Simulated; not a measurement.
The cost of calculations on C4H16Ga2Sb2

C4H16Ga2Sb2 has 24 atoms, and is taken here as neutral and with spin multiplicity 3, which need not be its ground state. A run at the PBE0-D4/def2-SVP level (252 basis functions) took 23 s, on 4 threads of an Arm Neoverse V2. Every run below took under a minute.

Neighbour distances include: Ga–Sb 2.80 to 2.92 Å, Ga–Ga 2.73 Å, Ga–C 1.98 Å, Sb–H 1.71 to 1.72 Å. Single points, run with an electronic-structure code. Settings: def2-SVP (252 functions); unrestricted; no search from other starts; core potential. Hardware for each run: 4 threads of an Arm Neoverse V2.

Method     Energy (hartree)  Wall time  Notes
PBE-D4     −4490.74787       9.5 s      started from an earlier run
r²SCAN-D4  −4491.63811       23 s       started from an earlier run
PBE0-D4    −4490.89032       23 s

No ratio to PBE-D4 is drawn for r²SCAN-D4 or PBE0-D4, because of different settings or a start from an earlier run.

The PBE0-D4 run was launched with:
    dft run in.yaml --threads 4 --pin off --events-out ev --progress --plain --max-ram 6963MiB

Each time is the wall time of a single run on a host shared with other jobs, which makes it rough. The program was a development build of December 2026, and later builds may differ in speed. Results belong to these settings; their convergence is not shown here.
